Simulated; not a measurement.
RbRhO3: results and run times by method

The system is a crystal of composition RbRhO3. A run at the r²SCAN level (5 atoms, 10×10×10 k mesh) finished in 1.9 min, on 1 thread of an Intel Xeon at 2.8 GHz (Skylake/Cascade Lake).

Cell: 5 atoms, space group Pm-3m, edges of 4.043 Å, angles of 90°, 13.21 Å³ per atom. Single points with forces, stress and populations, run with an electronic-structure code. Settings: a 10×10×10 k mesh; spin-polarised.

Method  Basis        Gap (eV)  Pressure (GPa)  Net moment (μB)  Wall time  Hardware                                                Notes
PBE     PAW, 420 eV  none      −2.2            2.34             96 s       2 threads, Arm Neoverse N1                              also analysis of states
r²SCAN  PAW, 500 eV  none      −6.4            2.67             1.9 min    1 thread, Intel Xeon at 2.8 GHz (Skylake/Cascade Lake)

No ratio is drawn from the two times, since the runs differ in hardware and settings.

The r²SCAN run was launched with:
    dft run input.yaml --threads 1 --pin off --max-ram 2560MiB --backend cpu --events-out ev --progress --plain --runs-dir out

Times are wall-clock times, each measured once on a shared host, where other jobs can slow it. The program was a development build of December 2026, and later builds may differ in speed. With spin, its times can include a search for a lower state. Some runs may not have reached the lowest state. The results hold for the settings shown, and need not be converged.
